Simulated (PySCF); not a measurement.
C8H6ClF3O at 2 levels of theory: results, times and hardware

C8H6ClF3O (SMILES COc1ccc(C(F)(F)F)cc1Cl) has 19 atoms, and is taken here as neutral and with spin multiplicity 1. An NMR calculation at the PBE0/6-31G* level (198 basis functions) took 40 s in PySCF, on 1 thread of an Intel Xeon Platinum 8488C (Sapphire Rapids). Every run below took under five minutes.

Neighbour distances include: C–Cl 1.72 Å, C–F 1.34 to 1.35 Å, C–O 1.35 to 1.41 Å, C–C 1.38 to 1.50 Å. NMR calculation, run with PySCF 2.14.0 (with in-house routines). Settings: 6-31G* (198 functions); density fitting. PBE0 took 40 s on 1 thread of an Intel Xeon Platinum 8488C (Sapphire Rapids). Result: mean C shielding 81.0 ppm, mean H shielding 26.76 ppm, HOMO–LUMO gap 6.25 eV.

Another geometry was used too. Neighbour distances include: C–Cl 1.72 Å, C–F 1.34 Å, C–O 1.35 to 1.42 Å, C–C 1.38 to 1.50 Å. NMR calculation, computed with PySCF 2.14.0 (with in-house routines). Settings: 6-31G* (198 functions); density fitting. KT2 took 60 s on 1 thread of an Intel Xeon Platinum 8488C (Sapphire Rapids). Result: mean C shielding 86.3 ppm, mean H shielding 26.84 ppm, HOMO–LUMO gap 4.34 eV.

Each time is the wall time of a single run on a shared host, where other jobs can slow it. The results hold for the settings shown, and need not be converged.
